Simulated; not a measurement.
The cost of calculations on Y3Si

The system is a crystal of composition Y3Si. A run at the r²SCAN level (4 atoms, 8×8×8 k mesh) needed 6.3 s, on 2 threads of an Arm Neoverse V2. Every run below took under ten seconds.

Cell: 4 atoms, space group Pm-3m, edges of 4.656 Å, angles of 90°, 25.23 Å³ per atom. Single points with forces, stress and populations, run with an electronic-structure code. Settings: an 8×8×8 k mesh; no spin polarisation. Each run used 2 threads of an Arm Neoverse V2.

Method  Basis        Gap (eV)  Pressure (GPa)  Wall time  Notes
LDA     PAW, 420 eV  none      −4.6            2.2 s
PBEsol  PAW, 420 eV  none      −2.6            2.2 s
r²SCAN  PAW, 500 eV  none      −0.1            6.3 s      also fields on a grid

No ratio to LDA is drawn for r²SCAN, since the runs differ in settings.

The r²SCAN run was launched with:
    dft run input.yaml --threads 2 --pin off --max-ram 2662MiB --backend cpu --events-out ev --progress --plain --runs-dir out

Each time is the wall time of a single run on a host shared with other jobs, which makes it rough. The times of the program are those of a development build of December 2026. The results hold for the settings shown, and need not be converged.
